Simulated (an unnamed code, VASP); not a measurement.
# The cost of calculations on Ti5Sn19O48

The system is a periodic cell of composition Ti5Sn19O48. A run at the HSE06 level (72 atoms, 1×1×1 k mesh) needed 5.5 min in the unnamed code, on 7 threads of an Arm Neoverse V2.

Cell: 72 atoms, space group P1, edges of 9.470, 9.463 and 9.484 Å, angles of 90°, 11.80 Å³ per atom. Single point with forces, populations and analysis of states, computed with the unnamed code. Settings: plane waves to 420 eV with PAW; a 1×1×1 k mesh; no spin polarisation. HSE06 took 5.5 min on 7 threads of an Arm Neoverse V2. Result: gap 3.50 eV, largest force 0.250 eV/Å.

Another cell: 72 atoms, space group P1, edges of 9.471, 9.471 and 9.481 Å, angles of 90°, 11.81 Å³ per atom. Single point with forces, stress and fields on a grid, computed with VASP 6.6.1. Settings: plane waves to 520 eV with PAW (O, Sn_d, Ti_sv); a 1×1×1 shifted k mesh; no spin polarisation; symmetry off; PBEsol. Result: gap 1.89 eV, pressure 1.3 GPa, largest force 2.970 eV/Å.

The forces show that the atoms are well away from equilibrium.

Times are wall-clock times, each measured once on a host shared with other jobs, which makes it rough. The times of the unnamed code are those of a development build of December 2026. Gaps are read on the k mesh, which can miss the band edges. Results belong to these settings; their convergence is not shown here.
